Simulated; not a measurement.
# Li4ZrGe2 at 2 levels of theory: results, times and hardware

The system is a crystal of composition Li4ZrGe2. A run at the HSE06 level (7 atoms, 3×3×3 k mesh) needed 75 s, on 2 threads of an Arm Neoverse V1. Every run below took under five minutes.

Cell: 7 atoms, space group R-3m, edges of 4.772, 4.772 and 6.717 Å, angles of 69.2°, 110.8° and 120°, 17.26 Å³ per atom. Single point with forces, stress, DOS, Bader charges, populations and fields on a grid, run with an electronic-structure code. Settings: plane waves to 420 eV with PAW; a 3×3×3 k mesh; no spin polarisation. HSE06 took 75 s on 2 threads of an Arm Neoverse V1. Result: no gap, pressure 4.3 GPa, largest force 1.976 eV/Å.

The forces show that the atoms are well away from equilibrium.

Another cell: 7 atoms, space group R-3m, edges of 4.819, 4.819 and 6.784 Å, angles of 69.2°, 110.8° and 120°, 17.78 Å³ per atom. Single point with forces, stress and fields on a grid, computed with an electronic-structure code. Settings: plane waves to 420 eV with PAW; a 5×5×5 k mesh; no spin polarisation. PBE took 5.6 s on 1 thread of an Arm Neoverse V2. Result: no gap, pressure 3.3 GPa, largest force 1.322 eV/Å.

The forces show that the atoms are well away from equilibrium.

The HSE06 run was launched with `dft run input.yaml --threads 2 --pin off --max-ram 5120MiB --backend cpu --events-out ev --progress --plain --runs-dir out`.

Each time is the wall time of a single run on a shared host, where other jobs can slow it. The program was a development build of December 2026, and later builds may differ in speed. The 3×3×3 mesh is coarse, and a denser one would cost more. The results hold for the settings shown, and need not be converged.
